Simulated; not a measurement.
# How long does ωB97 take for C5H13P?

C5H13P (SMILES CC(C)P(C)C) has 19 atoms, and is taken here as neutral and with spin multiplicity 3, which need not be its ground state. A run at the ωB97/def2-TZVP level (270 basis functions) needed 54 s, on 4 threads of an Arm Neoverse V2. Every run below took under a minute.

Neighbour distances: C–P 1.84 to 1.86 Å, C–C 1.52 Å, C–H 1.09 to 1.10 Å. Single points, run with an electronic-structure code. Each run used 4 threads of an Arm Neoverse V2.

| Method | Basis | Energy (hartree) | Dipole (D) | Wall time | Notes |
| --- | --- | --- | --- | --- | --- |
| r²SCAN-D3(BJ)-ATM | 6-31++G** (190 functions) | −539.38251 | – | 43 s | restricted open-shell |
| ωB97 | def2-TZVP (270 functions) | −539.55300 | – | 54 s | unrestricted |
| ωB97X-V | def2-SVP (153 functions) | −539.14066 | 0.54 | 45 s | unrestricted; also forces |

No ratio to r²SCAN-D3(BJ)-ATM/6-31++G** is drawn for ωB97/def2-TZVP or ωB97X-V/def2-SVP, since the runs differ in settings.

The ωB97/def2-TZVP run was launched with `dft run in.yaml --threads 4 --pin off --events-out ev --progress --plain --max-ram 11315MiB`.

Times are wall-clock times, each measured once on a host shared with other jobs, which makes it rough. The times of the program are those of a development build of December 2026. Unless noted, its times include a search for a lower state from other starts. Results belong to these settings; their convergence is not shown here.
